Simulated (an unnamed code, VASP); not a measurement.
# RbH3O2: results and run times by method

The system is a crystal of composition RbH3O2. A relaxation of cell and atoms at the r²SCAN+rVV10 level (6 atoms, 6×6×8 k mesh) needed 11 min in VASP, with 1 MPI rank on an Intel Xeon.

Starting cell: 6 atoms, space group P6/mmm, edges of 4.701, 4.701 and 2.613 Å, angles of 90°, 90° and 120°, 8.34 Å³ per atom. Relaxation of cell and atoms, run with VASP 6.6.1. Settings: plane waves to 660 eV with PAW (H, O, Rb_sv); a 6×6×8 k mesh; no spin polarisation. r²SCAN+rVV10 took 11 min with 1 MPI rank on an Intel Xeon. Result: relaxed volume 8.50 Å³/atom, no gap.

The time of r²SCAN+rVV10 includes a first relaxation with PBE, which took 64 s.

Starting cell: 6 atoms, space group P6/mmm, edges of 4.789, 4.789 and 2.660 Å, angles of 90°, 90° and 120°, 8.80 Å³ per atom. Relaxation of cell and atoms, computed with the unnamed code. Settings: plane waves to 420 eV with PAW; a 12×12×14 k mesh; no spin polarisation. PBE result: relaxed volume 8.83 Å³/atom, no gap.

Each step of the r²SCAN+rVV10 run was launched with `mpirun -np 1 vasp_std > vasp.out`.

Times are wall-clock times, each measured once on a shared host, where other jobs can slow it. The unnamed code was a development build of December 2026. Results belong to these settings; their convergence is not shown here.
